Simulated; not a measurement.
How long does r²SCAN take for C3H5BrF?

C3H5BrF (SMILES FCC[CH+]Br) has 10 atoms, and is taken here with a charge of +1 and with spin multiplicity 1. A run at the r²SCAN-D4/def2-SVP level (113 basis functions) finished in 1.2 s, on 2 threads of an Intel Xeon 6975P-C (Granite Rapids).

Neighbour distances: C–Br 1.80 Å, C–F 1.36 Å, C–C 1.44 to 1.55 Å, C–H 1.09 to 1.11 Å. Single points, computed with an electronic-structure code. Hardware for each run: 2 threads of an Intel Xeon 6975P-C (Granite Rapids).

Method     Basis                     Energy (hartree)  Wall time  Notes
r²SCAN-D4  def2-SVP (113 functions)  −2790.37499       1.2 s      no search from other starts
HF         STO-3G (43 functions)     −2757.55011       0.16 s

No cost ratio is given, since the runs differ in settings.

The r²SCAN-D4/def2-SVP run was launched with:
    dft run input.yaml --threads 2 --pin off --max-ram 4350MiB --events-out events.jsonl --progress --plain --runs-dir runs

Times are wall-clock times, each measured once on a host shared with other jobs, which makes it rough. The program was a development build of December 2026, and later builds may differ in speed. Unless noted, its times include a search for a lower state from other starts. Results belong to these settings; their convergence is not shown here.
